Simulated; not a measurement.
# HfSi: results and run times by method

The system is a crystal of composition HfSi. A run at the r²SCAN level (4 atoms, 10×10×10 k mesh) needed 40 s, on 2 threads of an Arm Neoverse V2.

Cell: 4 atoms, space group Cmcm, edges of 5.257, 5.257 and 3.748 Å, angles of 90°, 90° and 138.6°, 17.12 Å³ per atom. Single points with forces, stress and populations, computed with an electronic-structure code. Settings: a 10×10×10 k mesh; no spin polarisation. Each run used 2 threads of an Arm Neoverse V2.

| Method | Basis | Gap (eV) | Pressure (GPa) | Largest force (eV/Å) | Wall time | Notes |
| --- | --- | --- | --- | --- | --- | --- |
| LDA | PAW, 420 eV | none | −8.0 | 0.081 | 14 s |  |
| PBEsol | PAW, 420 eV | none | −4.4 | 0.032 | 16 s |  |
| r²SCAN | PAW, 500 eV | none | −2.2 | 0.065 | 40 s | also fields on a grid |

No ratio to LDA is drawn for r²SCAN, since the runs differ in settings.

The r²SCAN run was launched with `dft run input.yaml --threads 2 --pin off --max-ram 2662MiB --backend cpu --events-out ev --progress --plain --runs-dir out`.

Each time is the wall time of a single run on a host shared with other jobs, which makes it rough. The times of the program are those of a development build of December 2026. The results hold for the settings shown, and need not be converged.
